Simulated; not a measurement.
What HF and r²SCAN cost for InSi2NH8

InSi2NH8 (SMILES [SiH3][SiH2][NH][InH2]) has 12 atoms, and is taken here as neutral and with spin multiplicity 1. A run at the r²SCAN-D4/def2-SVP level (116 basis functions) took 3.3 s, on 2 threads of an Arm Neoverse V1. Every run below took under ten seconds.

Neighbour distances include: In–N 2.04 Å, Si–Si 2.31 Å, Si–N 1.72 Å, In–H 1.70 to 1.72 Å. Single points, run with an electronic-structure code. Each one ran with 2 threads of an Arm Neoverse V1.

Method     Basis                     Energy (hartree)  HOMO–LUMO gap (eV)  Wall time  Notes
r²SCAN-D4  def2-SVP (116 functions)  −828.41643        4.08                3.3 s      no search from other starts; core potential
HF         STO-3G (58 functions)     −6312.50409       –                   0.65 s

No cost ratio is given, since the runs differ in settings.

The r²SCAN-D4/def2-SVP run was launched with:
    dft run input.yaml --threads 2 --pin off --max-ram 5220MiB --events-out events.jsonl --progress --plain --runs-dir runs

Times are wall-clock times, each measured once on a shared host, where other jobs can slow it. The program was a development build of December 2026, and later builds may differ in speed. Unless noted, its times include a search for a lower state from other starts. Results belong to these settings; their convergence is not shown here.
